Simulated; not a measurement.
How long does CCSD(T) take for C4H12Cl2N2Si?

C4H12Cl2N2Si (SMILES CN(C)[Si](Cl)(Cl)N(C)C) has 21 atoms, and is taken here as neutral and with spin multiplicity 1. A run at the CCSD(T)/def2-TZVPP level (480 basis functions) took 37 s, on one NVIDIA H100 GPU and 4 threads of an AMD EPYC 7R13 (Zen 3). Every run below took under a minute.

Neighbour distances: Si–Cl 2.06 Å, Si–N 1.69 to 1.70 Å, C–N 1.44 to 1.45 Å, C–H 1.09 to 1.10 Å. Single points, computed with an electronic-structure code. Each one ran with one NVIDIA H100 GPU and 4 threads of an AMD EPYC 7R13 (Zen 3).

Method        Basis                       Energy (hartree)  Correlation energy (hartree)  HOMO–LUMO gap (eV)  Dipole (D)  Wall time  Notes
LDA           def2-TZVPP (480 functions)  −1472.82258       –                             5.44                –           3.4 s
revPBE-D4     def2-TZVPP (480 functions)  −1479.08329       –                             5.66                –           2.8 s
B97M-V        def2-TZVPP (480 functions)  −1479.02188       –                             6.11                –           4.3 s
r²SCAN-D4     def2-TZVPP (480 functions)  −1479.10519       –                             6.34                2.58        4.5 s      also forces
CAM-B3LYP-D4  def2-TZVPP (480 functions)  −1479.25875       –                             9.86                –           7.0 s
HSE06-D4      def2-TZVPP (480 functions)  −1478.57915       –                             6.96                –           4.7 s
PBE0-D4       def2-TZVPP (480 functions)  −1478.61807       –                             7.73                –           3.7 s
B2PLYP        def2-TZVPP (480 functions)  −1478.72460       –                             –                   –           7.5 s      21 frozen orbitals
MP2           def2-QZVPP (912 functions)  −1477.37529       −1.74520                      –                   –           7.0 s      21 frozen orbitals
RPA@PBE       def2-TZVPP (480 functions)  −1478.14742       −2.66589                      –                   –           4.0 s      21 frozen orbitals
CCSD(T)       def2-TZVPP (480 functions)  −1477.36377       −1.78113                      –                   –           37 s       21 frozen orbitals

No ratio to LDA/def2-TZVPP is drawn for the higher levels, because of different settings or a GPU on a shared host.

The CCSD(T)/def2-TZVPP run was launched with:
    dft run in.yaml --threads 4 --pin off --events-out ev --progress --plain --max-ram 46080MiB --backend cuda --devices 0, --max-vram 37GiB

Times are wall-clock times, each measured once on a shared host, where other jobs can slow it. Other jobs may have used the GPU too. The times of the program are those of a development build of December 2026. Unless noted, its times include a search for a lower state from other starts. The results hold for the settings shown, and need not be converged.
